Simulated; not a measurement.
# Timings for C4H3N3S: r²SCAN, CCSD(T) and more

C4H3N3S (SMILES N#Cc1nccn1S) has 11 atoms, and is taken here as neutral and with spin multiplicity 1. A run at the CCSD(T)/def2-SVP level (131 basis functions) took 39 s, on 2 threads of an Arm Neoverse V2.

Neighbour distances include: N–S 1.73 Å, C–N 1.17 to 1.40 Å, C–C 1.39 to 1.42 Å, S–H 1.37 Å. Single points, computed with an electronic-structure code. Hardware for each run: 2 threads of an Arm Neoverse V2.
- MP2 (def2-TZVPP, 301 functions; 12 frozen orbitals): 15 s; energy −715.55191 hartree, correlation energy −1.38451 hartree
- CCSD(T) (def2-SVP, 131 functions; 12 frozen orbitals): 39 s; energy −714.87590 hartree, correlation energy −1.20556 hartree

No ratio is drawn from the two times, since the runs differ in settings.

Another geometry was used too. Neighbour distances include: N–S 1.72 Å, C–N 1.15 to 1.38 Å, C–C 1.37 to 1.40 Å, S–H 1.34 Å. Single point, computed with an electronic-structure code. Settings: def2-SVP (131 functions); no search from other starts. r²SCAN-D4 took 3.3 s on 2 threads of an Arm Neoverse V2. Result: energy −716.05938 hartree, HOMO–LUMO gap 4.36 eV.

The CCSD(T)/def2-SVP run was launched with `dft run input.yaml --threads 2 --pin off --max-ram 5220MiB --events-out events.jsonl --progress --plain --runs-dir runs`.

Each time is the wall time of a single run on a host shared with other jobs, which makes it rough. The program was a development build of December 2026, and later builds may differ in speed. Unless noted, its times include a search for a lower state from other starts. Results belong to these settings; their convergence is not shown here.
